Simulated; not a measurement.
# The cost of calculations on Hf32O65

The system is a supercell of composition Hf32O65 with a charge of −1 per cell. A run at the HSE06 level (97 atoms, 1×1×1 shifted k mesh) finished in 1.8 min, on one NVIDIA GB200 GPU and 8 threads of an Arm Neoverse V2. Every run below took under five minutes.

Cell: 97 atoms, edges of 10.192, 10.353 and 10.541 Å, angles of 90°, 99.6° and 90°, 11.31 Å³ per atom. Single points with forces, populations and analysis of states, run with an electronic-structure code. Settings: a 1×1×1 shifted k mesh; spin-polarised; symmetry off.
- PBE (plane waves to 420 eV with PAW): 11 s on one NVIDIA H100 GPU and 4 threads of an AMD EPYC 7R13 (Zen 3); gap 1.21 eV, largest force 0.174 eV/Å, net moment 1.00 μB
- r²SCAN (plane waves to 500 eV with PAW): 18 s on one NVIDIA H100 GPU and 4 threads of an AMD EPYC 7R13 (Zen 3); gap 1.87 eV, largest force 0.146 eV/Å, net moment 1.00 μB
- HSE06 (plane waves to 420 eV with PAW): 1.8 min on one NVIDIA GB200 GPU and 8 threads of an Arm Neoverse V2; gap 3.18 eV, largest force 0.445 eV/Å, net moment 1.00 μB
- PBE0 (plane waves to 420 eV with PAW): 3.2 min on one NVIDIA H100 GPU and 4 threads of an AMD EPYC 7R13 (Zen 3); gap 3.96 eV, largest force 0.446 eV/Å, net moment 1.00 μB

No ratio to PBE is drawn for r²SCAN, HSE06 or PBE0, because of different hardware or settings or searches for a lower state. From PBE to HSE06 the gap goes from 1.21 to 3.18 eV.

The HSE06 run was launched with `dft run in.yaml --threads 8 --pin off --max-ram 118750MiB --runs-dir r --events-out ev --progress --plain --backend cuda --devices 0, --max-vram 170GiB`.

Times are wall-clock times, each measured once on a shared host, where other jobs can slow it. Other jobs may have used the GPU too. The times of the program are those of a development build of December 2026. With spin, its times can include a search for a lower state. Gaps lie between the cell's highest filled and lowest empty level on the k mesh. The results hold for the settings shown, and need not be converged.
